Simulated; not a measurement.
PbTeF6 at 2 levels of theory: results, times and hardware

The system is a crystal of composition PbTeF6. A relaxation of cell and atoms at the r²SCAN+rVV10 level (8 atoms, 6×6×6 k mesh) finished in 43 s, on 4 threads of an Arm Neoverse V1. Every run below took under a minute.

Starting cell: 8 atoms, space group R-3m, edges of 4.957 Å, angles of 96.5°, 14.91 Å³ per atom. Relaxation of cell and atoms, run with an electronic-structure code. Further output: fields on a grid. Settings: plane waves to 500 eV with PAW; a 6×6×6 k mesh; no spin polarisation. r²SCAN+rVV10 took 43 s on 4 threads of an Arm Neoverse V1. Result: relaxed volume 14.66 Å³/atom, gap 3.44 eV.

Starting cell: 8 atoms, space group R-3m, edges of 5.212 Å, angles of 98.3°, 17.08 Å³ per atom. Relaxation of cell and atoms, computed with an electronic-structure code. Settings: plane waves to 420 eV with PAW; a 4×4×4 k mesh; no spin polarisation. PBEsol took 36 s on 4 threads of an Arm Neoverse V1. Result: relaxed volume 14.91 Å³/atom, gap 3.02 eV.

The r²SCAN+rVV10 run was launched with:
    dft run input.yaml --threads 4 --pin off --max-ram 4608MiB --backend cpu --events-out ev --progress --plain --runs-dir out

Each time is the wall time of a single run on a shared host, where other jobs can slow it. The program was a development build of December 2026, and later builds may differ in speed. Gaps are read on the k mesh, which can miss the band edges. Results belong to these settings; their convergence is not shown here.
